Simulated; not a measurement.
# The cost of calculations on Mg6HfCd

The system is a crystal of composition Mg6HfCd. A run at the r²SCAN level (8 atoms, 8×6×6 k mesh) took 3.6 min, on 2 threads of an Arm Neoverse N1. Every run below took under five minutes.

Cell: 8 atoms, space group Amm2, edges of 5.051, 6.259 and 6.409 Å, angles of 119.2°, 90° and 90°, 22.10 Å³ per atom. Single points with forces, stress, Bader charges and fields on a grid, computed with an electronic-structure code. Settings: plane waves to 500 eV with PAW; an 8×6×6 k mesh; no spin polarisation. Each run used 2 threads of an Arm Neoverse N1.
- PBE: 2.7 min; no gap, pressure 0.0 GPa, largest force 0.059 eV/Å
- r²SCAN: 3.6 min; no gap, pressure −0.9 GPa, largest force 0.102 eV/Å

No cost ratio is given, since the runs differ in settings.

The r²SCAN run was launched with `dft run input.yaml --threads 2 --pin off --max-ram 4096MiB --backend cpu --events-out ev --progress --plain --runs-dir out`.

Times are wall-clock times, each measured once on a shared host, where other jobs can slow it. The times of the program are those of a development build of December 2026. Results belong to these settings; their convergence is not shown here.
